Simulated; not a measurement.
# The cost of calculations on C3H8FGaO

C3H8FGaO has 14 atoms, and is taken here as neutral and with spin multiplicity 1. A run at the r²SCAN-D4/def2-SVP level (142 basis functions) needed 2.2 s, on 2 threads of an Intel Xeon 6975P-C (Granite Rapids). Every run below took under ten seconds.

Neighbour distances include: Ga–O 2.23 Å, Ga–C 2.03 Å, C–F 1.43 Å, C–O 1.40 to 1.42 Å. Single points, run with an electronic-structure code. Each run used 2 threads of an Intel Xeon 6975P-C (Granite Rapids).
- r²SCAN-D4 (def2-SVP, 142 functions; no search from other starts): 2.2 s; energy −2218.37157 hartree, HOMO–LUMO gap 5.07 eV
- HF (STO-3G, 51 functions): 0.40 s; energy −2189.59164 hartree

No ratio is drawn from the two times, since the runs differ in settings.

The r²SCAN-D4/def2-SVP run was launched with `dft run input.yaml --threads 2 --pin off --max-ram 5220MiB --events-out events.jsonl --progress --plain --runs-dir runs`.

Each time is the wall time of a single run on a host shared with other jobs, which makes it rough. The times of the program are those of a development build of December 2026. Unless noted, its times include a search for a lower state from other starts. Results belong to these settings; their convergence is not shown here.
